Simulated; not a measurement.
# C2H6F2Hf at 2 levels of theory: results, times and hardware

C2H6F2Hf has 11 atoms, and is taken here with a charge of +1 and with spin multiplicity 2. A run at the PBE0/def2-TZVPD level (251 basis functions) took 16 s, on 2 threads of an Arm Neoverse V2. Every run below took under a minute.

Neighbour distances: Hf–F 1.91 Å, Hf–C 2.20 Å, C–H 1.10 to 1.11 Å. Single point, run with an electronic-structure code. Settings: def2-TZVPD (251 functions); unrestricted; core potential. PBE0 took 16 s on 2 threads of an Arm Neoverse V2. Result: energy −327.15811 hartree.

Another geometry was used too. Neighbour distances: Hf–F 1.91 Å, Hf–C 2.21 Å, C–H 1.10 Å. Single point with forces, computed with an electronic-structure code. Settings: def2-TZVPP (264 functions); unrestricted; core potential. ωB97 took 46 s on 4 threads of an Arm Neoverse V2. Result: energy −327.42381 hartree.

The PBE0/def2-TZVPD run was launched with `dft run input.yaml --threads 2 --pin off --max-ram 5220MiB --events-out events.jsonl --progress --plain --runs-dir runs`.

Times are wall-clock times, each measured once on a host shared with other jobs, which makes it rough. The times of the program are those of a development build of December 2026. Unless noted, its times include a search for a lower state from other starts. Results belong to these settings; their convergence is not shown here.
